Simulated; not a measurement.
What PBE and CCSD(T) cost for CHClN

CHClN (SMILES C#N.[Cl]) has 4 atoms, and is taken here as neutral and with spin multiplicity 2. A run at the CCSD(T)/def2-TZVPP level needed 62 s, on 2 threads of an Intel Xeon at 2.5 GHz (Skylake/Cascade Lake). Every run below took under five minutes.

Neighbour distances at the start: C–N 1.14 Å, C–H 1.07 Å. No bond of normal length joins CHN and Cl, which come within 2.63 Å. Geometry optimisations, computed with an electronic-structure code. Settings: def2-TZVPP; unrestricted.

Method     Energy (hartree)  Correlation energy (hartree)  Dipole (D)  Wall time  Hardware                                                 Notes
PBE-D4     −553.31594        –                             4.36        37 s       2 threads, Intel Xeon Platinum 8375C (Ice Lake)
r²SCAN-D4  −553.52807        –                             4.35        19 s       2 threads, Intel Xeon Platinum 8375C (Ice Lake)
B3LYP-D4   −553.63851        –                             4.17        12 s       2 threads, Intel Xeon Platinum 8375C (Ice Lake)
B2PLYP     −553.41887        –                             –           59 s       2 threads, Intel Xeon Platinum 8375C (Ice Lake)          7 frozen orbitals
MP2        −552.89438        −0.50661                      –           1.7 min    2 threads, Intel Xeon at 2.5 GHz (Skylake/Cascade Lake)  7 frozen orbitals

No ratio to PBE-D4 is drawn for the higher levels, because of different hardware or settings or possibly different numbers of steps.

The geometry is the same as at the start above. Single points, computed with an electronic-structure code. Settings: def2-TZVPP; unrestricted. Each run used 2 threads of an Intel Xeon at 2.5 GHz (Skylake/Cascade Lake).

Method   Energy (hartree)  Correlation energy (hartree)  Wall time  Notes
PBE-D4   −553.31493        –                             16 s
CCSD(T)  −552.94391        −0.55741                      62 s       7 frozen orbitals

No cost ratio is given, since the runs differ in settings. A busy host probably lengthened the run of PBE-D4.

The CCSD(T) run was launched with:
    dft run input.yaml --threads 2 --pin off --max-ram 5120MiB --backend cpu --events-out ev --progress --plain --runs-dir out

Each time is the wall time of a single run on a host shared with other jobs, which makes it rough. The program was a development build of December 2026, and later builds may differ in speed. Unless noted, its times include a search for a lower state from other starts. Results belong to these settings; their convergence is not shown here.
